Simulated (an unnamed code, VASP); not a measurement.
# The cost of calculations on SnSe2

The system is a crystal of composition SnSe2. A run at the G₀W₀@PBE level (3 atoms, 6×6×6 k mesh) finished in 5.0 min in the unnamed code, on one NVIDIA H100 GPU and 2 threads of an AMD EPYC 7R13 (Zen 3).

Cell: 3 atoms, space group R-3m, edges of 6.709 Å, angles of 33.1°, 26.75 Å³ per atom. Single points, computed with the unnamed code. Settings: no spin polarisation.

| Method | Basis | k mesh | Gap (eV) | Pressure (GPa) | Largest force (eV/Å) | Wall time | Hardware | Notes |
| --- | --- | --- | --- | --- | --- | --- | --- | --- |
| PBE | PAW, 420 eV | 8×8×8 | 0.32 | 2.9 | 0.245 | 4.7 s | 2 threads, Intel Xeon Platinum 8259CL (Cascade Lake) | also forces, stress and bands on a path |
| r²SCAN | PAW, 500 eV | 6×6×6 | 0.58 | 0.9 | 0.033 | 5.0 s | 4 threads, Arm Neoverse N1 | also forces and stress |
| HSE06 | PAW, 420 eV | 6×6×6 | 0.96 | 0.1 | 0.217 | 6.3 min | 2 threads, Intel Xeon Platinum 8259CL (Cascade Lake) | also forces, stress and bands on a path |
| PBE0 | PAW, 420 eV | 6×6×6 | 1.62 | 0.0 | 0.235 | 6.2 min | 2 threads, Intel Xeon Platinum 8259CL (Cascade Lake) | also forces, stress and bands on a path |
| G₀W₀@HSE06 | PAW, 420 eV | 6×6×6 | 1.23 | – | – | 3.5 min | 1 × NVIDIA H100 + 2 threads, AMD EPYC 7R13 (Zen 3) | 440 empty bands; screening to 180 eV; contour deformation |
| G₀W₀@PBE | PAW, 420 eV | 6×6×6 | 0.93 | – | – | 5.0 min | 1 × NVIDIA H100 + 2 threads, AMD EPYC 7R13 (Zen 3) | 853 empty bands; screening to 260 eV; contour deformation |
| G₀W₀@PBE0 | PAW, 420 eV | 6×6×6 | 1.39 | – | – | 2.5 min | 1 × NVIDIA H100 + 2 threads, AMD EPYC 7R13 (Zen 3) | 440 empty bands; screening to 180 eV; contour deformation |

No ratio to PBE is drawn for the higher levels, since the runs differ in hardware or settings. The 1.23 eV of G₀W₀@HSE06 is a quasiparticle gap; its starting point has 0.96 eV.

The cell is the same as above. Single points, computed with VASP 6.6.1. Settings: no spin polarisation.

| Method | Basis | k mesh | Gap (eV) | Pressure (GPa) | Largest force (eV/Å) | Hardware | Notes |
| --- | --- | --- | --- | --- | --- | --- | --- |
| PBE | PAW (Se, Sn_d), 520 eV | 6×6×6 | 0.30 | 3.0 | 0.251 | 1 MPI rank, Intel Xeon Platinum 8488C (Sapphire Rapids) | also forces and stress |
| r²SCAN | PAW (Se, Sn_d), 520 eV | 6×6×6 | 0.58 | 1.0 | 0.020 | 1 MPI rank, Intel Xeon Platinum 8488C (Sapphire Rapids) | also forces and stress |
| PBE0 | PAW (Se, Sn_d), 520 eV | 4×4×4 | 1.76 | 0.1 | 0.280 | 1 MPI rank, AMD EPYC (Zen 5) | also forces and stress |
| G₀W₀@PBE | PAW (Se_GW, Sn_d_GW), 500 eV | 4×4×4 | 0.95 | – | – | 1 MPI rank, Intel Xeon | 252 bands; screening to 120 eV; PRECFOCK = Fast |

The gap is 0.28 eV wider with r²SCAN than with PBE. The 0.95 eV of G₀W₀@PBE is a quasiparticle gap; its starting point has 0.40 eV.

Starting cell: 3 atoms, space group P-3m1, edges of 3.811, 3.811 and 6.137 Å, angles of 90°, 90° and 120°, 25.73 Å³ per atom. Relaxations of cell and atoms, computed with the unnamed code. Settings: no spin polarisation.

| Method | Basis | k mesh | Relaxed volume (Å³/atom) | Gap (eV) | Wall time | Hardware |
| --- | --- | --- | --- | --- | --- | --- |
| PBE | PAW, 420 eV | 6×6×4 | 29.43 | 0.71 | 58 s | 1 thread, Intel Xeon at 2.5 GHz (Skylake/Cascade Lake) |
| r²SCAN | PAW, 500 eV | 12×12×6 | 27.78 | 1.02 | 67 s | 4 threads, Arm Neoverse V1 |

No ratio is drawn from the two times, since the runs differ in hardware and settings.

The r²SCAN (unnamed code, relaxation) run was launched with `dft run input.yaml --threads 4 --pin off --max-ram 10240MiB --backend cpu --events-out ev --progress --plain --runs-dir out`.

Times are wall-clock times, each measured once on a shared host, where other jobs can slow it. Other jobs may have used the GPU too. The unnamed code was a development build of December 2026, and later builds may differ in speed. Gaps are read on the k mesh, which can miss the band edges. The results hold for the settings shown, and need not be converged.
